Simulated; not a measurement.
# The cost of calculations on In3GaAs4

The system is a crystal of composition In3GaAs4. A run at the r²SCAN level (8 atoms, 12×12×4 k mesh) needed 97 s, on 4 threads of an Intel Xeon 6975P-C (Granite Rapids).

Cell: 8 atoms, space group P3m1, edges of 4.288, 4.288 and 14.136 Å, angles of 90°, 90° and 120°, 28.14 Å³ per atom. Single points with forces and stress, run with an electronic-structure code. Settings: no spin polarisation. Each run used 4 threads of an Intel Xeon 6975P-C (Granite Rapids).
- PBE (plane waves to 420 eV with PAW; 6×6×2 mesh): 2.3 s; no gap, pressure 0.1 GPa, largest force 0.032 eV/Å
- r²SCAN (plane waves to 500 eV with PAW; 12×12×4 mesh; also bands on a path, DOS, Bader charges, populations and fields on a grid): 97 s; no gap, pressure −2.1 GPa, largest force 0.076 eV/Å

No cost ratio is given, since the runs differ in settings.

The r²SCAN run was launched with `dft run input.yaml --threads 4 --pin off --max-ram 8192MiB --backend cpu --events-out ev --progress --plain --runs-dir out`.

Times are wall-clock times, each measured once on a host shared with other jobs, which makes it rough. The times of the program are those of a development build of December 2026. The results hold for the settings shown, and need not be converged.
